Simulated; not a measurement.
# Timings for GeSiNH2F: HF and r²SCAN

GeSiNH2F (SMILES F[SiH-][N+]#[GeH]) has 6 atoms, and is taken here as neutral and with spin multiplicity 1. A run at the r²SCAN-D4/def2-SVP level (88 basis functions) took 1.1 s, on 2 threads of an Arm Neoverse V2.

Neighbour distances include: Ge–N 1.81 Å, Si–F 1.61 Å, Si–N 1.61 Å, Ge–H 1.67 Å. Single points, computed with an electronic-structure code. Hardware for each run: 2 threads of an Arm Neoverse V2.

| Method | Basis | Energy (hartree) | Wall time | Notes |
| --- | --- | --- | --- | --- |
| r²SCAN-D4 | def2-SVP (88 functions) | −2521.72571 | 1.1 s | no search from other starts |
| HF | STO-3G (39 functions) | −2490.19761 | 0.16 s |  |

No ratio is drawn from the two times, since the runs differ in settings.

The r²SCAN-D4/def2-SVP run was launched with `dft run input.yaml --threads 2 --pin off --max-ram 4350MiB --events-out events.jsonl --progress --plain --runs-dir runs`.

Times are wall-clock times, each measured once on a host shared with other jobs, which makes it rough. The times of the program are those of a development build of December 2026. Unless noted, its times include a search for a lower state from other starts. Results belong to these settings; their convergence is not shown here.
